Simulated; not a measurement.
# ScTaRu2 at 2 levels of theory: results, times and hardware

The system is a crystal of composition ScTaRu2. A relaxation of cell and atoms at the r²SCAN level (4 atoms, 12×12×12 k mesh) needed 91 s, on 1 thread of an Arm Neoverse V1. Every run below took under five minutes.

Starting cell: 4 atoms, space group Fm-3m, edges of 4.483 Å, angles of 60°, 15.93 Å³ per atom. Relaxations of cell and atoms, computed with an electronic-structure code. Settings: a 12×12×12 k mesh; no spin polarisation. Each one ran with 1 thread of an Arm Neoverse V1.
- PBE (plane waves to 420 eV with PAW): 36 s; relaxed volume 16.08 Å³/atom, no gap
- r²SCAN (plane waves to 500 eV with PAW): 91 s; relaxed volume 15.84 Å³/atom, no gap

No ratio is drawn from the two times, since the runs differ in settings.

The r²SCAN run was launched with `dft run input.yaml --threads 1 --pin off --max-ram 2560MiB --backend cpu --events-out ev --progress --plain --runs-dir out`.

Times are wall-clock times, each measured once on a shared host, where other jobs can slow it. The times of the program are those of a development build of December 2026. Results belong to these settings; their convergence is not shown here.
